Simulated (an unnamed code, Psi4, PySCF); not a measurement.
# What PBE and CCSDT(Q) cost for NH2

NH2 has 3 atoms, and is taken here as neutral and with spin multiplicity 2. A run at the CCSDT(Q)/cc-pVQZ level (115 basis functions) took 5.0 s in the unnamed code, on one NVIDIA H100 GPU and 5 threads of an AMD EPYC 7R13 (Zen 3).

Neighbour distances: N–H 1.03 Å. Single points, run with the unnamed code.

| Method | Basis | Energy (hartree) | Correlation energy (hartree) | Wall time | Hardware | Notes |
| --- | --- | --- | --- | --- | --- | --- |
| LDA | cc-pVQZ (115 functions) | −55.41994 | – | 1.5 s | 1 × NVIDIA H100 + 5 threads, AMD EPYC 7R13 (Zen 3) | unrestricted |
| PBE | cc-pVQZ (115 functions) | −55.83318 | – | 1.3 s | 1 × NVIDIA H100 + 5 threads, AMD EPYC 7R13 (Zen 3) | unrestricted |
| r²SCAN | cc-pVQZ (115 functions) | −55.87453 | – | 3.6 s | 1 × NVIDIA H100 + 5 threads, AMD EPYC 7R13 (Zen 3) | unrestricted |
| HF | cc-pVQZ (115 functions) | −55.59048 | – | 0.34 s | 1 thread, AMD EPYC 7R13 (Zen 3) | unrestricted |
| B3LYP | cc-pVQZ (115 functions) | −55.90896 | – | 1.3 s | 1 × NVIDIA H100 + 5 threads, AMD EPYC 7R13 (Zen 3) | unrestricted |
| PBE0 | cc-pVQZ (115 functions) | −55.83875 | – | 2.2 s | 1 × NVIDIA H100 + 5 threads, AMD EPYC 7R13 (Zen 3) | unrestricted |
| ωB97M-V | cc-pVQZ (115 functions) | −55.87600 | – | 1.4 s | 1 × NVIDIA H100 + 5 threads, AMD EPYC 7R13 (Zen 3) | unrestricted |
| B2PLYP | cc-pVQZ (115 functions) | −55.86373 | – | 1.7 s | 1 × NVIDIA H100 + 5 threads, AMD EPYC 7R13 (Zen 3) | 1 frozen orbital; unrestricted |
| RPA@PBE | cc-pVQZ (115 functions) | −55.93502 | −0.35292 | 1.4 s | 1 × NVIDIA H100 + 5 threads, AMD EPYC 7R13 (Zen 3) | 1 frozen orbital; unrestricted |
| CCSD(T) | cc-pVQZ (115 functions) | −55.81078 | −0.22031 | 3.8 s | 1 × NVIDIA H100 + 5 threads, AMD EPYC 7R13 (Zen 3) | 1 frozen orbital; unrestricted |
| CCSDT(Q) | cc-pVQZ (115 functions) | −55.81140 | −0.22093 | 5.0 s | 1 × NVIDIA H100 + 5 threads, AMD EPYC 7R13 (Zen 3) | 1 frozen orbital; unrestricted |
| CCSDTQ | cc-pVDZ (24 functions) | −55.73326 | −0.16627 | 5.5 s | 1 × NVIDIA H100 + 5 threads, AMD EPYC 7R13 (Zen 3) | 1 frozen orbital; unrestricted |
| full CI | cc-pVDZ (24 functions) | −55.73325 | – | 19 s | 1 thread, AMD EPYC 7R13 (Zen 3) | 1 frozen orbital; restricted open-shell |

No ratio to PBE/cc-pVQZ is drawn for the higher levels, because of different hardware or settings or searches for a lower state. CCSDT(Q)/cc-pVQZ lies 0.62 millihartree below CCSD(T)/cc-pVQZ.

Neighbour distances at the start: N–H 1.03 Å. Geometry optimisations, computed with the unnamed code. Settings: unrestricted.

| Method | Basis | Energy (hartree) | Correlation energy (hartree) | Dipole (D) | Wall time | Hardware | Notes |
| --- | --- | --- | --- | --- | --- | --- | --- |
| PBE-D4 | def2-TZVPP (59 functions) | −55.83110 | – | 1.81 | 3.2 s | 1 thread, Arm Neoverse V1 |  |
| r²SCAN-D4 | def2-TZVPP (59 functions) | −55.87233 | – | 1.86 | 4.5 s | 1 thread, Arm Neoverse V1 |  |
| B3LYP-D4 | def2-TZVPP (59 functions) | −55.90697 | – | 1.86 | 2.4 s | 1 thread, Arm Neoverse V1 |  |
| B2PLYP | def2-TZVPP (59 functions) | −55.85747 | – | – | 6.7 s | 1 thread, Arm Neoverse V1 | 1 frozen orbital |
| MP2 | def2-TZVPP (59 functions) | −55.77279 | −0.18388 | – | 1.9 s | 1 thread, Intel Xeon Platinum 8488C (Sapphire Rapids) | 1 frozen orbital |
| CCSD(T) | cc-pV(T+d)Z | −55.79363 | −0.20781 | – | 38 s | 2 threads, Intel Xeon at 2.5 GHz (Skylake/Cascade Lake) | 1 frozen orbital |

No ratio to PBE-D4/def2-TZVPP is drawn for the higher levels, because of different hardware or settings or possibly different numbers of steps.

Neighbour distances: N–H 1.03 Å. Single points, run with Psi4 1.11. Settings: def2-TZVPPD (71 functions); unrestricted. Hardware for each run: 1 thread of an Intel Xeon at 2.5 GHz (Skylake/Cascade Lake).

| Method | Energy (hartree) | Correlation energy (hartree) | Dipole (D) | Notes |
| --- | --- | --- | --- | --- |
| BLYP | −55.88686 | – | 1.71 | also forces |
| r²SCAN | −55.87330 | – | 1.76 | also forces |
| HF | −55.58940 | – | 1.88 |  |
| TPSSh | −55.90672 | – | 1.74 | also forces |
| B2PLYP | −55.85902 | – | – | 1 frozen orbital; density fitting for correlation |
| MP2 | −55.77476 | −0.18535 | – | 1 frozen orbital |
| MP3 | −55.79014 | −0.20074 | – | 1 frozen orbital |
| CCSD(T) | −55.79813 | −0.20873 | – | 1 frozen orbital |

MP2 gives 89 % of the correlation energy of CCSD(T).

Neighbour distances: N–H 1.03 Å. Single points, computed with PySCF 2.14.0 (with in-house routines). Settings: unrestricted. Each one ran with 1 thread of an Arm Neoverse V1.

| Method | Basis | Energy (hartree) | Correlation energy (hartree) | Dipole (D) | Notes |
| --- | --- | --- | --- | --- | --- |
| PBE-D3(BJ) | ma-def2-TZVP (47 functions) | −55.83037 | – | 1.95 | density fitting |
| r²SCAN-D3(BJ) | ma-def2-TZVP (47 functions) | −55.87090 | – | 1.97 | density fitting |
| HF | aug-cc-pVTZ (92 functions) | −55.58762 | – | 1.89 | density fitting |
| PBE0-D3(BJ) | aug-cc-pVTZ (92 functions) | −55.83669 | – | 1.78 | density fitting |
| MP2 | aug-cc-pVTZ (92 functions) | −55.77650 | −0.18889 | – | 1 frozen orbital |
| CCSD(T) | aug-cc-pVTZ (92 functions) | −55.79982 | −0.21220 | – | 1 frozen orbital |

No ratio to PBE-D3(BJ)/ma-def2-TZVP is drawn for the higher levels, since the runs differ in settings. MP2/aug-cc-pVTZ gives 89 % of the correlation energy of CCSD(T)/aug-cc-pVTZ.

The CCSDT(Q)/cc-pVQZ run was launched with `dft run in.yaml --threads 5 --pin off --events-out ev --progress --plain --max-ram 125184MiB --backend cuda --devices 0, --max-vram 75GiB`.

Times are wall-clock times, each measured once on a shared host, where other jobs can slow it. The times of the unnamed code are those of a development build of December 2026. Unless noted, its times include a search for a lower state from other starts. Results belong to these settings; their convergence is not shown here.
